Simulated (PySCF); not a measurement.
# The cost of calculations on C3H4Br

C3H4Br (SMILES [CH2-]C=CBr) has 8 atoms, and is taken here with a charge of −1 and with spin multiplicity 1. A run at the ωB97X-D3(BJ)/ma-def2-TZVP level (181 basis functions) needed 13 s in PySCF, on 1 thread of an AMD EPYC 7R43 (Zen 3).

Neighbour distances: C–Br 1.96 Å, C–C 1.38 to 1.40 Å, C–H 1.09 to 1.10 Å. Single points, computed with PySCF 2.14.0 (with in-house routines). Settings: density fitting. Each run used 1 thread of an AMD EPYC 7R43 (Zen 3).
- r²SCAN (ma-def2-SVP, 110 functions): 12 s; energy −2690.37246 hartree, HOMO–LUMO gap 2.57 eV
- ωB97X-D3(BJ) (ma-def2-TZVP, 181 functions; also fields on a grid): 13 s; energy −2690.86137 hartree, HOMO–LUMO gap 6.02 eV

No ratio is drawn from the two times, since the runs differ in settings. The highest filled level lies above zero in at least one run, where the extra charge is then held only by the finite basis.

Times are wall-clock times, each measured once on a shared host, where other jobs can slow it. The results hold for the settings shown, and need not be converged.
